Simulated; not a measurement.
# How long does PBE0 take for V6H10O20?

V6H10O20 has 36 atoms, and is taken here as neutral and with spin multiplicity 3, which need not be its ground state. A run at the PBE0-D4/def2-SVP level (516 basis functions) finished in 36 s, on one NVIDIA H100 GPU and 2 threads of an AMD EPYC 7R13 (Zen 3). Every run below took under a minute.

Neighbour distances: V–V 2.61 to 3.35 Å, V–O 1.56 to 2.65 Å, O–O 1.42 Å, O–H 0.98 to 1.12 Å. No bond of normal length joins V5H7O16 and VH3O4, which come within 1.30 Å. Single points, computed with an electronic-structure code. Settings: def2-SVP (516 functions); unrestricted; no search from other starts; density fitting. Each run used one NVIDIA H100 GPU and 2 threads of an AMD EPYC 7R13 (Zen 3).

| Method | Energy (hartree) | Wall time | Notes |
| --- | --- | --- | --- |
| PBE-D4 | −7170.94266 | 28 s | started from an earlier run |
| PBE0-D4 | −7170.59173 | 36 s |  |

No ratio is drawn from the two times, since the runs differ in settings. A busy host probably lengthened the runs of PBE-D4 and PBE0-D4.

The PBE0-D4 run was launched with `dft run in.yaml --threads 2 --pin off --events-out ev --progress --plain --max-ram 32768MiB --backend cuda --devices 0, --max-vram 18GiB`.

Times are wall-clock times, each measured once on a host shared with other jobs, which makes it rough. Other jobs may have used the GPU too. The program was a development build of December 2026, and later builds may differ in speed. The results hold for the settings shown, and need not be converged.
